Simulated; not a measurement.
# SrNbO3: results and run times by method

The system is a crystal of composition SrNbO3. A relaxation of cell and atoms at the r²SCAN level (20 atoms, 6×6×6 k mesh) finished in 3.3 min, on 8 threads of an Intel Xeon at 2.7 GHz. Every run below took under five minutes.

Starting cell: 20 atoms, space group Pnma, edges of 5.724, 8.129 and 5.725 Å, angles of 90°, 13.32 Å³ per atom. Relaxations of cell and atoms, computed with an electronic-structure code. Settings: a 6×6×6 k mesh; no spin polarisation. Hardware for each run: 8 threads of an Intel Xeon at 2.7 GHz.
- PBE-D3(BJ) (plane waves to 420 eV with PAW): 3.9 min; relaxed volume 13.06 Å³/atom, no gap
- PBEsol (plane waves to 420 eV with PAW): 3.1 min; relaxed volume 12.88 Å³/atom, no gap
- r²SCAN (plane waves to 500 eV with PAW): 3.3 min; relaxed volume 13.08 Å³/atom, no gap

No ratio to PBE-D3(BJ) is drawn for r²SCAN, since the runs differ in settings.

The r²SCAN run was launched with `dft run input.yaml --threads 8 --pin off --max-ram 22528MiB --backend cpu --events-out ev --progress --plain --runs-dir out`.

Times are wall-clock times, each measured once on a host shared with other jobs, which makes it rough. The program was a development build of December 2026, and later builds may differ in speed. The results hold for the settings shown, and need not be converged.
